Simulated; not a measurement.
# CH3AlSi: results and run times by method

CH3AlSi (SMILES C=[Si-][AlH+]) has 6 atoms, and is taken here as neutral and with spin multiplicity 1. A run at the r²SCAN-D4/def2-SVP level (65 basis functions) finished in 2.8 s, on 2 threads of an AMD EPYC (Zen 3). Every run below took under ten seconds.

Neighbour distances: Al–Si 2.39 Å, Si–C 1.78 Å, Al–H 1.65 Å, C–H 1.08 Å. Single points, run with an electronic-structure code. Each one ran with 2 threads of an AMD EPYC (Zen 3).
- r²SCAN-D4 (def2-SVP, 65 functions; no search from other starts): 2.8 s; energy −571.42382 hartree
- HF (STO-3G, 26 functions): 0.65 s; energy −563.55695 hartree

No cost ratio is given, since the runs differ in settings.

The r²SCAN-D4/def2-SVP run was launched with `dft run input.yaml --threads 2 --pin off --max-ram 4350MiB --events-out events.jsonl --progress --plain --runs-dir runs`.

Each time is the wall time of a single run on a shared host, where other jobs can slow it. The times of the program are those of a development build of December 2026. Unless noted, its times include a search for a lower state from other starts. The results hold for the settings shown, and need not be converged.
